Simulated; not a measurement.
Timings for AlH3SeS: HF and r²SCAN

AlH3SeS has 6 atoms, and is taken here as neutral and with spin multiplicity 1. A run at the r²SCAN-D4/def2-SVP level (83 basis functions) finished in 5.8 s, on 1 thread of an Intel Xeon at 2.5 GHz (Skylake/Cascade Lake). Every run below took under ten seconds.

Neighbour distances: Al–Se 2.18 Å, Al–S 2.65 Å, S–H 1.33 Å, Al–H 1.55 Å. Single points, computed with an electronic-structure code. Hardware for each run: 1 thread of an Intel Xeon at 2.5 GHz (Skylake/Cascade Lake).

Method     Basis                    Energy (hartree)  Wall time  Notes
r²SCAN-D4  def2-SVP (83 functions)  −3043.45448       5.8 s      no search from other starts
HF         STO-3G (39 functions)    −3007.47563       1.9 s

No cost ratio is given, since the runs differ in settings. A busy host probably lengthened the run of r²SCAN-D4/def2-SVP.

The r²SCAN-D4/def2-SVP run was launched with:
    dft run input.yaml --threads 1 --pin off --max-ram 2610MiB --events-out events.jsonl --progress --plain --runs-dir runs

Times are wall-clock times, each measured once on a shared host, where other jobs can slow it. The times of the program are those of a development build of December 2026. Unless noted, its times include a search for a lower state from other starts. The results hold for the settings shown, and need not be converged.
